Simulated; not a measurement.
# What PBE and B3LYP cost for C3H6O2S

C3H6O2S (SMILES C=CC.O=S=O) has 12 atoms, and is taken here as neutral and with spin multiplicity 1. A geometry optimisation at the B3LYP-D4/def2-TZVPP level (281 basis functions) took 3.2 min, on 4 threads of an Intel Xeon 6975P-C (Granite Rapids).

Neighbour distances at the start: S–O 1.49 Å, C–C 1.35 to 1.49 Å, C–H 1.10 to 1.12 Å. No bond of normal length joins C3H6 and SO2, which come within 2.38 Å. Geometry optimisations, run with an electronic-structure code.
- PBE-D4 (def2-SVP, 118 functions): 21 s on 4 threads of an Arm Neoverse V2; energy −665.70636 hartree, dipole 2.10 D
- r²SCAN-D4 (def2-TZVPP, 281 functions): 2.1 min on 4 threads of an Intel Xeon 6975P-C (Granite Rapids); energy −666.49718 hartree, dipole 1.86 D
- HF (6-31G*, 106 functions): 73 s on 4 threads of an Arm Neoverse V2; energy −664.24442 hartree, dipole 2.19 D
- B3LYP-D4 (def2-TZVPP, 281 functions): 3.2 min on 4 threads of an Intel Xeon 6975P-C (Granite Rapids); energy −666.70091 hartree, dipole 1.76 D
- PBE0-D4 (def2-TZVPP, 281 functions): 2.5 min on 8 threads of an Intel Xeon Platinum 8488C (Sapphire Rapids); energy −666.22338 hartree, dipole 1.77 D

No ratio to PBE-D4/def2-SVP is drawn for r²SCAN-D4/def2-TZVPP, B3LYP-D4/def2-TZVPP or PBE0-D4/def2-TZVPP, since the runs differ in hardware and settings.

The B3LYP-D4/def2-TZVPP run was launched with `dft run input.yaml --threads 4 --pin off --max-ram 10240MiB --backend cpu --events-out ev --progress --plain --runs-dir out`.

Each time is the wall time of a single run on a shared host, where other jobs can slow it. The program was a development build of December 2026, and later builds may differ in speed. Unless noted, its times include a search for a lower state from other starts. Results belong to these settings; their convergence is not shown here.
